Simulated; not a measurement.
# C5H5FO2 at 3 levels of theory: results, times and hardware

C5H5FO2 (SMILES OC1=CC=C(F)OC1) has 13 atoms, and is taken here as neutral and with spin multiplicity 1. A run at the CCSD(T)/def2-SVP level (137 basis functions) took 96 s, on 2 threads of an Intel Xeon at 2.5 GHz (Skylake/Cascade Lake). Every run below took under five minutes.

Neighbour distances include: C–F 1.33 Å, C–O 1.35 to 1.43 Å, C–C 1.35 to 1.51 Å, O–H 0.97 Å. Single points, run with an electronic-structure code. Each run used 2 threads of an Intel Xeon at 2.5 GHz (Skylake/Cascade Lake).

| Method | Basis | Energy (hartree) | Correlation energy (hartree) | Wall time | Notes |
| --- | --- | --- | --- | --- | --- |
| MP2 | def2-TZVPP (318 functions) | −443.03749 | −1.50637 | 42 s | 8 frozen orbitals |
| CCSD(T) | def2-SVP (137 functions) | −442.29372 | −1.28469 | 96 s | 8 frozen orbitals |

No ratio is drawn from the two times, since the runs differ in settings.

Another geometry was used too. Neighbour distances include: C–F 1.34 Å, C–O 1.35 to 1.42 Å, C–C 1.33 to 1.51 Å, O–H 0.96 Å. Single point, computed with an electronic-structure code. Settings: def2-SVP (137 functions); no search from other starts. r²SCAN-D4 took 5.4 s on 2 threads of an Intel Xeon at 2.5 GHz (Skylake/Cascade Lake). Result: energy −443.21564 hartree, HOMO–LUMO gap 3.61 eV.

The CCSD(T)/def2-SVP run was launched with `dft run input.yaml --threads 2 --pin off --max-ram 5220MiB --events-out events.jsonl --progress --plain --runs-dir runs`.

Each time is the wall time of a single run on a host shared with other jobs, which makes it rough. The program was a development build of December 2026, and later builds may differ in speed. Unless noted, its times include a search for a lower state from other starts. The results hold for the settings shown, and need not be converged.
